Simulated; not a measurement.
What PBE and CCSD(T) cost for CH3BS

CH3BS has 6 atoms, and is taken here as neutral and with spin multiplicity 1. A run at the CCSD(T)/def2-TZVPP level (146 basis functions) needed 9.5 s, on 2 threads of an Arm Neoverse V1.

Neighbour distances include: C–S 1.79 Å, B–S 1.96 Å, B–C 1.38 Å, S–H 1.36 Å. Single points, computed with an electronic-structure code. Settings: def2-TZVPP (146 functions). Each run used 2 threads of an Arm Neoverse V1.

Method     Energy (hartree)  Correlation energy (hartree)  HOMO–LUMO gap (eV)  Wall time  Notes
PBE-D4     −462.66119        –                             –                   1.2 s
r²SCAN-D4  −462.85425        –                             –                   2.5 s
B3LYP-D4   −462.95297        –                             –                   1.5 s
PBE0-D4    −462.70164        –                             6.99                1.4 s
ωB97M-V    −462.86658        –                             –                   4.7 s
CCSD(T)    −462.28866        −0.49737                      –                   9.5 s      7 frozen orbitals

With matching settings and hardware, r²SCAN-D4 took about 2.1 times as long as PBE-D4, ωB97M-V about 3.9 times and CCSD(T) about 7.9 times.

The CCSD(T) run was launched with:
    dft run in.yaml --threads 2 --pin off --events-out ev --progress --plain --max-ram 4352MiB

Times are wall-clock times, each measured once on a host shared with other jobs, which makes it rough. The times of the program are those of a development build of December 2026. Unless noted, its times include a search for a lower state from other starts. Results belong to these settings; their convergence is not shown here.
